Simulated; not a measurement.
# How long does HSE06 take for Ti19Sn5O48?

The system is a periodic cell of composition Ti19Sn5O48. A run at the HSE06 level (72 atoms, 1×1×1 k mesh) took 5.4 min, on 7 threads of an Arm Neoverse V2.

Starting cell: 72 atoms, space group P1, edges of 9.250, 9.250 and 8.972 Å, angles of 90°, 10.66 Å³ per atom. Relaxation of the atoms and part of the cell, computed with an electronic-structure code. Further output: populations. Settings: plane waves to 420 eV with PAW; a 1×1×1 shifted k mesh; no spin polarisation. PBEsol took 92 s on 7 threads of an Arm Neoverse V2. Result: relaxed volume 10.75 Å³/atom, gap 2.70 eV.

Another cell: 72 atoms, space group P1, edges of 9.301, 9.280 and 8.964 Å, angles of 90°, 10.75 Å³ per atom. Single point with forces, populations and analysis of states, run with an electronic-structure code. Settings: plane waves to 420 eV with PAW; a 1×1×1 k mesh; no spin polarisation. HSE06 took 5.4 min on 7 threads of an Arm Neoverse V2. Result: gap 3.63 eV, largest force 0.378 eV/Å.

The HSE06 run was launched with `dft run in.yaml --threads 7 --pin off --max-ram 13300MiB --runs-dir r --events-out ev --progress --plain`.

Times are wall-clock times, each measured once on a host shared with other jobs, which makes it rough. The program was a development build of December 2026, and later builds may differ in speed. Gaps are read on the k mesh, which can miss the band edges. The 1×1×1 mesh is coarse, and a denser one would cost more. The results hold for the settings shown, and need not be converged.
